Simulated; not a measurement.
# The cost of calculations on C3H9BO2Si

C3H9BO2Si (SMILES [SiH3]C1COBOC1) has 16 atoms, and is taken here as neutral and with spin multiplicity 1. A run at the CCSD(T)/def2-SVP level (147 basis functions) finished in 30 s, on 4 threads of an Arm Neoverse V1.

Neighbour distances include: Si–C 1.90 Å, C–O 1.41 Å, B–O 1.36 Å, C–C 1.52 Å. Single points, run with an electronic-structure code. Each one ran with 4 threads of an Arm Neoverse V1.
- MP2 (def2-TZVPP, 354 functions; 11 frozen orbitals): 9.3 s; energy −583.59438 hartree, correlation energy −1.19404 hartree
- CCSD(T) (def2-SVP, 147 functions; 11 frozen orbitals): 30 s; energy −583.02040 hartree, correlation energy −1.05941 hartree

No cost ratio is given, since the runs differ in settings.

Another geometry was used too. Neighbour distances include: Si–C 1.90 Å, C–O 1.41 Å, B–O 1.35 Å, C–C 1.53 Å. Single point, run with an electronic-structure code. Settings: def2-SVP (147 functions); no search from other starts. r²SCAN-D4 took 2.0 s on 4 threads of an Arm Neoverse V1. Result: energy −584.10178 hartree.

The CCSD(T)/def2-SVP run was launched with `dft run input.yaml --threads 4 --pin off --max-ram 7830MiB --events-out events.jsonl --progress --plain --runs-dir runs`.

Each time is the wall time of a single run on a host shared with other jobs, which makes it rough. The times of the program are those of a development build of December 2026. Unless noted, its times include a search for a lower state from other starts. The results hold for the settings shown, and need not be converged.
